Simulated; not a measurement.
B3N3H6F6 at 3 levels of theory: results, times and hardware

B3N3H6F6 has 18 atoms, and is taken here as neutral and with spin multiplicity 3, which need not be its ground state. A run at the PBE0-D4/def2-TZVP level (408 basis functions) took 80 s, on 4 threads of an Arm Neoverse V1. Every run below took under five minutes.

Neighbour distances: B–F 1.37 to 1.38 Å, B–N 1.59 Å, N–H 1.02 to 1.03 Å. Single points, run with an electronic-structure code. Settings: def2-TZVP (408 functions); unrestricted; no search from other starts. Each run used 4 threads of an Arm Neoverse V1.

Method     Energy (hartree)  Wall time  Notes
PBE-D4     −841.27672        20 s       started from an earlier run
r²SCAN-D4  −841.76541        38 s       started from an earlier run
PBE0-D4    −841.26299        80 s

No ratio to PBE-D4 is drawn for r²SCAN-D4 or PBE0-D4, because of different settings or a start from an earlier run.

The PBE0-D4 run was launched with:
    dft run in.yaml --threads 4 --pin off --events-out ev --progress --plain --max-ram 6963MiB

Each time is the wall time of a single run on a shared host, where other jobs can slow it. The times of the program are those of a development build of December 2026. Results belong to these settings; their convergence is not shown here.
